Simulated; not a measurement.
# C3H4Se at 11 levels of theory: results, times and hardware

C3H4Se (SMILES [Se]=C1CC1) has 8 atoms, and is taken here as neutral and with spin multiplicity 1. A run at the CCSD(T)/cc-pVDZ level (89 basis functions) finished in 36 s, on 1 thread of an Arm Neoverse V1.

Neighbour distances: C–Se 1.73 Å, C–C 1.46 to 1.53 Å, C–H 1.09 Å. Single points, run with an electronic-structure code. Settings: cc-pVDZ (89 functions). Hardware for each run: 1 thread of an Arm Neoverse V1.

| Method | Energy (hartree) | Correlation energy (hartree) | HOMO–LUMO gap (eV) | Wall time | Notes |
| --- | --- | --- | --- | --- | --- |
| PBE | −2517.66436 | – | 1.64 | 8.4 s |  |
| revPBE | −2517.95416 | – | 1.66 | 8.1 s |  |
| r²SCAN | −2518.09720 | – | 1.95 | 17 s |  |
| HF | −2515.66993 | – | 9.77 | 4.2 s |  |
| B3LYP | −2518.21256 | – | 3.23 | 10 s |  |
| HSE06 | −2517.75144 | – | 2.86 | 12 s |  |
| ωB97M-V | −2517.98474 | – | 7.89 | 90 s |  |
| PBE-QIDH | −2517.33647 | – | – | 19 s | 12 frozen orbitals |
| MP2 | −2516.20428 | −0.53435 | – | 5.1 s | 12 frozen orbitals |
| RPA@PBE | −2516.49134 | −0.85646 | – | 17 s | 12 frozen orbitals |
| CCSD(T) | −2516.26194 | −0.59201 | – | 36 s | 12 frozen orbitals |

With matching settings and hardware, ωB97M-V took about 11 times as long as PBE, PBE-QIDH about 2.3 times and MP2 about 0.61 times. A ratio under one can come from fewer iterations or a quieter host. No ratio to PBE is drawn for r²SCAN, RPA@PBE or CCSD(T), because of different settings or searches for a lower state. MP2 gives 90 % of the correlation energy of CCSD(T).

The CCSD(T) run was launched with `dft run in.yaml --threads 1 --pin off --max-ram 2610MiB --events-out events.jsonl --progress --plain --runs-dir runs`.

Each time is the wall time of a single run on a shared host, where other jobs can slow it. The times of the program are those of a development build of December 2026. Unless noted, its times include a search for a lower state from other starts. Results belong to these settings; their convergence is not shown here.
